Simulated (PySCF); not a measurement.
# What HF and TPSSh cost for LaH2OF3

LaH2OF3 has 7 atoms, and is taken here with a charge of −1 and with spin multiplicity 1. A run at the TPSSh level (97 basis functions) needed 8.0 s in PySCF, on 2 threads of an Arm Neoverse V1, building on an earlier run. Every run below took under ten seconds.

Neighbour distances: La–F 2.28 to 2.44 Å, La–O 2.84 Å, La–H 2.60 Å, O–H 0.96 to 1.03 Å. Single points with forces, run with PySCF 2.14.0. Settings: La lcecp-0-SVP with ECP47, F def2-SVP, O def2-SVP, H def2-SVP (97 functions); density fitting; one f electron in the core, outside the multiplicity; started from an earlier run. Each run used 2 threads of an Arm Neoverse V1.

| Method | Energy (hartree) | HOMO–LUMO gap (eV) | Wall time |
| --- | --- | --- | --- |
| HF | −399.99385 | 12.34 | 2.8 s |
| TPSSh | −401.99525 | 5.08 | 8.0 s |

No ratio is drawn from the two times, because of a start from an earlier run.

The TPSSh run was launched with `OMP_NUM_THREADS=2 python run.py`.

Each time is the wall time of a single run on a shared host, where other jobs can slow it. The results hold for the settings shown, and need not be converged.
